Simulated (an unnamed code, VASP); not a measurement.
# As2P2: results and run times by method

The system is a slab of composition As2P2. A run at the HSE06 level (4 atoms, 4×6×1 k mesh) finished in 75 s in the unnamed code, on one NVIDIA H100 GPU and 2 threads of an AMD EPYC 7R13 (Zen 3).

Cell: 4 atoms, edges of 4.702, 3.472 and 28.043 Å, angles of 90°. Single points with forces and stress, computed with the unnamed code. Settings: no spin polarisation.

| Method | Basis | k mesh | Gap (eV) | Largest force (eV/Å) | Wall time | Hardware | Notes |
| --- | --- | --- | --- | --- | --- | --- | --- |
| PBE | PAW, 420 eV | 4×6×1 | 0.96 | 0.330 | 3.4 s | 4 threads, Arm Neoverse V1 | also fields on a grid |
| r²SCAN | PAW, 500 eV | 6×8×1 | 1.15 | 0.006 | 22 s | 2 threads, AMD EPYC 7R13 (Zen 3) | also bands on a path |
| HF | PAW, 420 eV | 4×6×1 | 6.73 | 0.547 | 1.7 min | 1 × NVIDIA H100 + 2 threads, AMD EPYC 7R13 (Zen 3) | also bands on a path and fields on a grid |
| HSE06 | PAW, 420 eV | 4×6×1 | 1.60 | 0.116 | 75 s | 1 × NVIDIA H100 + 2 threads, AMD EPYC 7R13 (Zen 3) | also bands on a path |
| PBE0 | PAW, 420 eV | 4×6×1 | 2.28 | 0.128 | 56 s | 1 × NVIDIA H100 + 2 threads, AMD EPYC 7R13 (Zen 3) | also bands on a path |

No ratio to PBE is drawn for r²SCAN, HSE06 or PBE0, since the runs differ in hardware and settings. From PBE to HSE06 the gap goes from 0.96 to 1.60 eV.

The cell is the same as above. Single points with forces and stress, computed with VASP 6.6.1. Settings: a 4×6×1 k mesh; no spin polarisation. Each one ran with 1 MPI rank on an Intel Xeon.

| Method | Basis | Gap (eV) | Largest force (eV/Å) |
| --- | --- | --- | --- |
| PBE | PAW (As, P), 400 eV | 0.96 | 0.372 |
| r²SCAN | PAW (As, P), 440 eV | 1.16 | 0.100 |
| r²SCAN0 | PAW (As, P), 440 eV | 2.41 | 0.317 |

The starting cell is the same as above. Relaxation of the atoms and part of the cell, computed with the unnamed code. Settings: plane waves to 420 eV with PAW; a 4×4×1 k mesh; no spin polarisation. HSE06 took 3.7 min on one NVIDIA H100 GPU and 2 threads of an AMD EPYC 7R13 (Zen 3). Result: gap 1.52 eV.

Another structure of this composition, at the start: 4 atoms, edges of 4.675, 3.499 and 28.043 Å, angles of 90°. Relaxations of the atoms and part of the cell, run with the unnamed code. Further output: fields on a grid. Settings: a 6×6×1 k mesh; no spin polarisation. Each run used one NVIDIA H100 GPU and 2 threads of an AMD EPYC 7R13 (Zen 3).

| Method | Basis | Gap (eV) | Wall time |
| --- | --- | --- | --- |
| LDA | PAW, 420 eV | 0.24 | 44 s |
| r²SCAN | PAW, 500 eV | 1.15 | 20 s |

No ratio is drawn from the two times, since the runs differ in settings.

Each step of the r²SCAN0 run was launched with `mpirun -np 1 vasp_std > vasp.out`.

Each time is the wall time of a single run on a shared host, where other jobs can slow it. Other jobs may have used the GPU too. The unnamed code was a development build of December 2026, and later builds may differ in speed. Gaps lie between the cell's highest filled and lowest empty level on the k mesh. The results hold for the settings shown, and need not be converged.
